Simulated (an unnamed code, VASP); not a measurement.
# The cost of calculations on Rh2CdS4

The system is a crystal of composition Rh2CdS4. A relaxation of cell and atoms at the r²SCAN+rVV10 level (7 atoms, 6×6×6 k mesh) finished in 2.3 h in VASP, with 1 MPI rank on an Intel Xeon (Emerald Rapids).

Starting cell: 7 atoms, space group I-42m, edges of 5.928 Å, angles of 125.2°, 125.2° and 81.3°, 19.15 Å³ per atom. Relaxation of cell and atoms, run with VASP 6.6.1. Settings: plane waves to 550 eV with PAW (Cd, Rh_pv, S); a 6×6×6 k mesh; no spin polarisation. r²SCAN+rVV10 took 2.3 h with 1 MPI rank on an Intel Xeon (Emerald Rapids). Result: relaxed volume 20.01 Å³/atom, no gap.

The time of r²SCAN+rVV10 includes a first relaxation with PBE, which took 42 min.

Starting cell: 7 atoms, space group P1, edges of 5.953, 5.973 and 5.937 Å, angles of 124.8°, 125.3° and 81.5°, 19.44 Å³ per atom. Relaxation of cell and atoms, computed with the unnamed code. Further output: fields on a grid. Settings: plane waves to 420 eV with PAW; a 4×4×4 k mesh; no spin polarisation; PBEsol. Result: relaxed volume 19.34 Å³/atom, no gap.

Each step of the r²SCAN+rVV10 run was launched with `mpirun -np 1 vasp_std > vasp.out`.

Each time is the wall time of a single run on a host shared with other jobs, which makes it rough. The unnamed code was a development build of December 2026. Results belong to these settings; their convergence is not shown here.
